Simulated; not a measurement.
# Na11: results and run times by method

Na11 has 11 atoms, and is taken here with a charge of −1 and with spin multiplicity 1. A run at the RPA@PBE/def2-SVPD level (198 basis functions) took 17 s, on 4 threads of an Arm Neoverse V1, building on an earlier run. Every run below took under five minutes.

Neighbour distances: Na–Na 3.45 to 4.02 Å. Single points, run with an electronic-structure code. Settings: no search from other starts. Hardware for each run: 4 threads of an Arm Neoverse V1.

| Method | Basis | Energy (hartree) | Correlation energy (hartree) | HOMO–LUMO gap (eV) | Wall time | Notes |
| --- | --- | --- | --- | --- | --- | --- |
| PBE | def2-TZVPD (385 functions) | −1784.09941 | – | 0.51 | 26 s | started from an earlier run; also forces |
| B97M-V | def2-TZVPD (385 functions) | −1784.92701 | – | 0.49 | 77 s | started from an earlier run |
| r²SCAN | def2-TZVPD (385 functions) | −1784.99889 | – | 0.56 | 47 s | started from an earlier run |
| HF | STO-3G (99 functions) | −1755.71859 | – | 4.04 | 0.75 s |  |
| PBE0 | def2-TZVPD (385 functions) | −1784.24222 | – | 1.20 | 47 s | started from an earlier run |
| r²SCAN0 | def2-TZVPD (385 functions) | −1784.91929 | – | 1.20 | 58 s | started from an earlier run |
| MP2 | def2-SVPD (198 functions) | −1780.00715 | −0.21528 | – | 9.5 s | 11 frozen orbitals; started from an earlier run |
| RPA@PBE | def2-SVPD (198 functions) | −1780.19565 | −0.44280 | – | 17 s | 11 frozen orbitals; started from an earlier run |

No ratio to PBE/def2-TZVPD is drawn for the higher levels, since the runs differ in settings. The highest filled level lies above zero in at least one run, where the extra charge is then held only by the finite basis.

The RPA@PBE/def2-SVPD run was launched with `dft run in.yaml --threads 4 --pin off --events-out ev --progress --plain --max-ram 4787MiB`.

Each time is the wall time of a single run on a shared host, where other jobs can slow it. The times of the program are those of a development build of December 2026. Results belong to these settings; their convergence is not shown here.
